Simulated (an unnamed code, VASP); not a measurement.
# The cost of calculations on VMn2Ge

The system is a crystal of composition VMn2Ge. A relaxation of cell and atoms at the r²SCAN level (4 atoms, 14×14×14 k mesh) needed 5.3 min in the unnamed code, on 1 thread of an Arm Neoverse V1.

Starting cell: 4 atoms, space group Fm-3m, edges of 4.073 Å, angles of 60°, 11.94 Å³ per atom. Relaxation of cell and atoms, run with the unnamed code. Further output: populations. Settings: plane waves to 500 eV with PAW; a 14×14×14 k mesh; spin-polarised. r²SCAN took 5.3 min on 1 thread of an Arm Neoverse V1. Result: relaxed volume 11.73 Å³/atom, no gap, net moment 1.00 μB.

The cell is the same as at the start above. Single point with populations, run with VASP 6.6.1. Settings: plane waves to 500 eV with PAW (Ge_d, Mn_pv, V_sv); a 6×6×6 k mesh; spin-polarised; PBE. Result: no gap, pressure 0.1 GPa, net moment 0.97 μB.

The r²SCAN run was launched with `dft run input.yaml --threads 1 --pin off --max-ram 2560MiB --backend cpu --events-out ev --progress --plain --runs-dir out`.

Each time is the wall time of a single run on a shared host, where other jobs can slow it. The unnamed code was a development build of December 2026, and later builds may differ in speed. With spin, its times can include a search for a lower state. Some runs may not have reached the lowest state. The results hold for the settings shown, and need not be converged.
